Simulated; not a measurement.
# The cost of calculations on C4H12Br2Ga2

C4H12Br2Ga2 has 20 atoms, and is taken here as neutral and with spin multiplicity 1. A run at the RPA@PBE/def2-SVP level (244 basis functions) took 21 s, on 4 threads of an Arm Neoverse V2, building on an earlier run.

Neighbour distances: Ga–Br 2.55 Å, Ga–C 1.95 Å, C–H 1.10 Å. Single points, run with an electronic-structure code. Settings: no search from other starts. Each one ran with 4 threads of an Arm Neoverse V2.

| Method | Basis | Energy (hartree) | Correlation energy (hartree) | HOMO–LUMO gap (eV) | Wall time | Notes |
| --- | --- | --- | --- | --- | --- | --- |
| PBE-D4 | def2-SVP (244 functions) | −9155.03138 | – | 5.65 | 5.5 s | started from an earlier run |
| r²SCAN-D4 | def2-TZVP (388 functions) | −9157.76408 | – | 6.06 | 22 s | started from an earlier run |
| HF | 6-31G (168 functions) | −9148.51960 | – | 13.37 | 4.1 s |  |
| B3LYP-D4 | 6-31G (168 functions) | −9156.59368 | – | 7.22 | 7.0 s |  |
| PBE0-D4 | def2-SVP (244 functions) | −9155.33406 | – | 7.69 | 11 s | started from an earlier run |
| B2PLYP | def2-TZVP (388 functions) | −9156.23927 | – | – | 43 s | 40 frozen orbitals; started from an earlier run |
| MP2 | def2-SVP (244 functions) | −9150.20991 | −1.49092 | – | 12 s | 40 frozen orbitals; started from an earlier run |
| RPA@PBE | def2-SVP (244 functions) | −9150.90115 | −2.28097 | – | 21 s | 40 frozen orbitals; started from an earlier run |

With matching settings and hardware, B3LYP-D4/6-31G took about 1.7 times as long as HF/6-31G. No ratio to HF/6-31G is drawn for the other higher levels, since the runs differ in settings.

The RPA@PBE/def2-SVP run was launched with `dft run in.yaml --threads 4 --pin off --events-out ev --progress --plain --max-ram 6963MiB`.

Each time is the wall time of a single run on a shared host, where other jobs can slow it. The program was a development build of December 2026, and later builds may differ in speed. Results belong to these settings; their convergence is not shown here.
